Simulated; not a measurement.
# C4H6OSSe: results and run times by method

C4H6OSSe (SMILES C[Se]C(=S)CC=O) has 13 atoms, and is taken here as neutral and with spin multiplicity 1. A run at the CCSD(T)/def2-SVP level (150 basis functions) needed 39 s, on 4 threads of an Arm Neoverse V2.

Neighbour distances include: C–Se 1.90 to 1.95 Å, C–S 1.64 Å, C–O 1.20 Å, C–C 1.51 to 1.53 Å. Single points, run with an electronic-structure code. Each one ran with 4 threads of an Arm Neoverse V2.

| Method | Basis | Energy (hartree) | Correlation energy (hartree) | Wall time | Notes |
| --- | --- | --- | --- | --- | --- |
| MP2 | def2-TZVPP (329 functions) | −3028.60630 | −1.33842 | 11 s | 19 frozen orbitals |
| CCSD(T) | def2-SVP (150 functions) | −3027.74748 | −1.18150 | 39 s | 19 frozen orbitals |

No cost ratio is given, since the runs differ in settings.

Another geometry was used too. Neighbour distances include: C–Se 1.89 to 1.94 Å, C–S 1.63 Å, C–O 1.19 Å, C–C 1.49 to 1.52 Å. Single point, run with an electronic-structure code. Settings: def2-SVP (150 functions); no search from other starts. r²SCAN-D4 took 1.9 s on 4 threads of an Arm Neoverse V2. Result: energy −3030.23328 hartree.

The CCSD(T)/def2-SVP run was launched with `dft run input.yaml --threads 4 --pin off --max-ram 7830MiB --events-out events.jsonl --progress --plain --runs-dir runs`.

Times are wall-clock times, each measured once on a host shared with other jobs, which makes it rough. The program was a development build of December 2026, and later builds may differ in speed. Unless noted, its times include a search for a lower state from other starts. The results hold for the settings shown, and need not be converged.
